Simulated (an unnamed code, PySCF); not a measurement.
# What RPA@PBE cost for C5H8

C5H8 has 13 atoms, and is taken here with a charge of +1 and with spin multiplicity 2. A run at the RPA@PBE/cc-pVDZ level (110 basis functions) finished in 5.7 s in the unnamed code, on 1 thread of an Arm Neoverse V1.

Neighbour distances: C–C 1.33 to 1.50 Å, C–H 1.08 to 1.09 Å. Single points, computed with the unnamed code. Settings: unrestricted. Hardware for each run: 1 thread of an Arm Neoverse V1.

| Method | Basis | Energy (hartree) | Correlation energy (hartree) | Wall time | Notes |
| --- | --- | --- | --- | --- | --- |
| MP2 | 3-21G (61 functions) | −193.01017 | −0.40493 | 0.78 s | 5 frozen orbitals |
| RPA@PBE | cc-pVDZ (110 functions) | −194.73542 | −1.07810 | 5.7 s | 5 frozen orbitals; no search from other starts |
| CCSD | 3-21G (61 functions) | −193.06697 | −0.46173 | 6.0 s | 5 frozen orbitals |
| CCSD(T) | 3-21G (61 functions) | −193.08137 | −0.47612 | 9.0 s | 5 frozen orbitals |

No ratio to MP2/3-21G is drawn for RPA@PBE/cc-pVDZ, CCSD/3-21G or CCSD(T)/3-21G, because of different settings or searches for a lower state. MP2/3-21G gives 85 % of the correlation energy of CCSD(T)/3-21G.

Another geometry was used too. Neighbour distances: C–C 1.38 to 1.49 Å, C–H 1.09 to 1.11 Å. Single point, computed with PySCF 2.14.0 (with in-house routines). Settings: ma-def2-TZVP (223 functions); unrestricted; density fitting; continuum solvent, acetonitrile; ωB97X-D3(BJ). Result: energy −195.25338 hartree.

The RPA@PBE/cc-pVDZ run was launched with `dft run job.yaml --threads 1 --pin off --max-ram 3480MiB --events-out events.jsonl --progress --plain --runs-dir runs`.

Times are wall-clock times, each measured once on a host shared with other jobs, which makes it rough. The unnamed code was a development build of December 2026, and later builds may differ in speed. Unless noted, its times include a search for a lower state from other starts. Results belong to these settings; their convergence is not shown here.
